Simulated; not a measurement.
# Timings for Ge23H32: PBE, PBE0 and more

Ge23H32 has 55 atoms, and is taken here with a charge of +1 and with spin multiplicity 2. A run at the PBE0-D4/def2-SVP level (896 basis functions) finished in 40 s, on one NVIDIA H100 GPU and 11 threads of an AMD EPYC 7R13 (Zen 3).

Neighbour distances: Ge–Ge 2.44 to 2.46 Å, Ge–H 1.55 to 1.56 Å. Single points, computed with an electronic-structure code. Settings: def2-SVP (896 functions); unrestricted; no search from other starts; density fitting. Each one ran with one NVIDIA H100 GPU and 11 threads of an AMD EPYC 7R13 (Zen 3).
- PBE-D4 (started from an earlier run): 13 s; energy −47777.42369 hartree
- PBE0-D4: 40 s; energy −47778.70618 hartree
- r²SCANh-D4 (started from an earlier run): 43 s; energy −47784.37215 hartree

No ratio to PBE-D4 is drawn for PBE0-D4 or r²SCANh-D4, because of different settings or a start from an earlier run.

The PBE0-D4 run was launched with `dft run in.yaml --threads 11 --pin off --events-out ev --progress --plain --max-ram 110592MiB --backend cuda --devices 0, --max-vram 75GiB`.

Each time is the wall time of a single run on a shared host, where other jobs can slow it. The times of the program are those of a development build of December 2026. Results belong to these settings; their convergence is not shown here.
